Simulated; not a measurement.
# Timings for In2H4O2F2: HF and r²SCAN

In2H4O2F2 has 10 atoms, and is taken here as neutral and with spin multiplicity 1. A run at the r²SCAN-D4/def2-SVP level (128 basis functions) took 2.9 s, on 2 threads of an Arm Neoverse V2. Every run below took under ten seconds.

Neighbour distances: In–F 2.09 to 2.11 Å, In–O 1.97 to 2.54 Å, In–H 1.65 Å, O–H 0.95 to 0.98 Å. No bond of normal length joins InH2OF2 and InH2O, which come within 1.92 Å. Single points, run with an electronic-structure code. Each one ran with 2 threads of an Arm Neoverse V2.
- r²SCAN-D4 (def2-SVP, 128 functions; no search from other starts; core potential): 2.9 s; energy −732.67127 hartree, HOMO–LUMO gap 5.22 eV
- HF (STO-3G, 78 functions): 1.3 s; energy −11711.87156 hartree

No ratio is drawn from the two times, since the runs differ in settings.

The r²SCAN-D4/def2-SVP run was launched with `dft run input.yaml --threads 2 --pin off --max-ram 6090MiB --events-out events.jsonl --progress --plain --runs-dir runs`.

Times are wall-clock times, each measured once on a host shared with other jobs, which makes it rough. The times of the program are those of a development build of December 2026. Unless noted, its times include a search for a lower state from other starts. The results hold for the settings shown, and need not be converged.
